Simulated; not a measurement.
BSiNH4F3: results and run times by method

BSiNH4F3 (SMILES F[SiH2][NH2+]B(F)F) has 10 atoms, and is taken here with a charge of +1 and with spin multiplicity 1. A run at the CCSD(T)/def2-SVP level (108 basis functions) finished in 14 s, on 2 threads of an Intel Xeon Platinum 8375C (Ice Lake). Every run below took under a minute.

Neighbour distances include: Si–F 1.60 Å, Si–N 1.93 Å, B–F 1.29 Å, B–N 1.52 Å. Single points, computed with an electronic-structure code. Each one ran with 2 threads of an Intel Xeon Platinum 8375C (Ice Lake).

Method   Basis                       Energy (hartree)  Correlation energy (hartree)  Wall time  Notes
MP2      def2-TZVPP (253 functions)  −670.04959        −1.15949                      8.1 s      10 frozen orbitals
CCSD(T)  def2-SVP (108 functions)    −669.24979        −0.94550                      14 s       10 frozen orbitals

No ratio is drawn from the two times, since the runs differ in settings.

Another geometry was used too. Neighbour distances include: Si–F 1.58 Å, Si–N 1.96 Å, B–F 1.29 Å, B–N 1.50 Å. Single point, run with an electronic-structure code. Settings: def2-SVP (108 functions); no search from other starts. r²SCAN-D4 took 1.9 s on 2 threads of an Intel Xeon Platinum 8375C (Ice Lake). Result: energy −670.39542 hartree, HOMO–LUMO gap 8.35 eV.

The CCSD(T)/def2-SVP run was launched with:
    dft run input.yaml --threads 2 --pin off --max-ram 4350MiB --events-out events.jsonl --progress --plain --runs-dir runs

Each time is the wall time of a single run on a host shared with other jobs, which makes it rough. The program was a development build of December 2026, and later builds may differ in speed. Unless noted, its times include a search for a lower state from other starts. Results belong to these settings; their convergence is not shown here.
